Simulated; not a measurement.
GeSe2: results and run times by method

The system is a crystal of composition GeSe2. A run at the HSE06 level (3 atoms, 6×6×6 k mesh) took 14 min, on 2 threads of an Intel Xeon at 2.5 GHz (Skylake/Cascade Lake).

Cell: 3 atoms, space group R-3m, edges of 6.615 Å, angles of 31.5°, 23.39 Å³ per atom. Single points with forces and stress, computed with an electronic-structure code. Settings: no spin polarisation.

Method  Basis        k mesh  Gap (eV)  Pressure (GPa)  Largest force (eV/Å)  Wall time  Hardware                                                 Notes
PBE     PAW, 420 eV  6×6×6   none      3.0             0.307                 2.4 s      4 threads, Arm Neoverse N1                               also fields on a grid
r²SCAN  PAW, 500 eV  8×8×8   none      0.9             0.035                 21 s       2 threads, Intel Xeon at 2.5 GHz (Skylake/Cascade Lake)  also bands on a path
HSE06   PAW, 420 eV  6×6×6   0.03      −0.1            0.299                 14 min     2 threads, Intel Xeon at 2.5 GHz (Skylake/Cascade Lake)  also bands on a path and fields on a grid
PBE0    PAW, 420 eV  6×6×6   0.68      −0.2            0.360                 5.4 min    2 threads, Intel Xeon at 2.5 GHz (Skylake/Cascade Lake)  also fields on a grid

No ratio to PBE is drawn for r²SCAN, HSE06 or PBE0, since the runs differ in hardware or settings. PBE0 gives a gap of 0.68 eV where PBE gives none.

Starting cell: 3 atoms, space group R-3m, edges of 6.462 Å, angles of 32.2°, 22.71 Å³ per atom. Relaxations of cell and atoms, run with an electronic-structure code. Settings: an 8×8×8 k mesh; no spin polarisation. Each one ran with 2 threads of an Intel Xeon at 2.5 GHz (Skylake/Cascade Lake).

Method        Basis        Relaxed volume (Å³/atom)  Gap (eV)  Wall time
PBE-D4        PAW, 420 eV  22.69                     none      28 s
r²SCAN+rVV10  PAW, 500 eV  23.39                     none      2.2 min

No ratio is drawn from the two times, since the runs differ in settings.

The HSE06 run was launched with:
    dft run input.yaml --threads 2 --pin off --max-ram 2211MiB --backend cpu --events-out ev --progress --plain --runs-dir out

Times are wall-clock times, each measured once on a shared host, where other jobs can slow it. The times of the program are those of a development build of December 2026. Gaps are read on the k mesh, which can miss the band edges. Results belong to these settings; their convergence is not shown here.
